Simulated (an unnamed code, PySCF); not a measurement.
# How long does PBE0 take for C6H7PS?

C6H7PS (SMILES CC=Pc1cccs1) has 15 atoms, and is taken here as neutral and with spin multiplicity 1. An NMR calculation at the PBE0/pcSseg-1 level (185 basis functions) needed 37 s in PySCF, on 1 thread of an Arm Neoverse V1.

Neighbour distances: C–S 1.72 to 1.74 Å, C–P 1.68 to 1.80 Å, C–C 1.36 to 1.49 Å, C–H 1.07 to 1.09 Å. Single points, run with the unnamed code. Hardware for each run: 4 threads of an Arm Neoverse V1.

| Method | Basis | Energy (hartree) | Notes |
| --- | --- | --- | --- |
| r²SCAN-D4 | def2-SVP (155 functions) | −971.77308 | no search from other starts |
| HF | STO-3G (55 functions) | −958.53424 |  |

Another geometry was used too. Neighbour distances: C–S 1.71 to 1.74 Å, C–P 1.68 to 1.80 Å, C–C 1.36 to 1.49 Å, C–H 1.07 to 1.09 Å. NMR calculation with field gradients, a triplet excitation and fields on a grid, computed with PySCF 2.14.0 (with in-house routines). Settings: pcSseg-1 (185 functions); density fitting. PBE0 took 37 s on 1 thread of an Arm Neoverse V1. Result: mean C shielding 55.8 ppm, mean H shielding 26.14 ppm, HOMO–LUMO gap 4.54 eV.

The r²SCAN-D4/def2-SVP run was launched with `dft run input.yaml --threads 4 --pin off --max-ram 7830MiB --events-out events.jsonl --progress --plain --runs-dir runs`.

Times are wall-clock times, each measured once on a shared host, where other jobs can slow it. The results hold for the settings shown, and need not be converged.
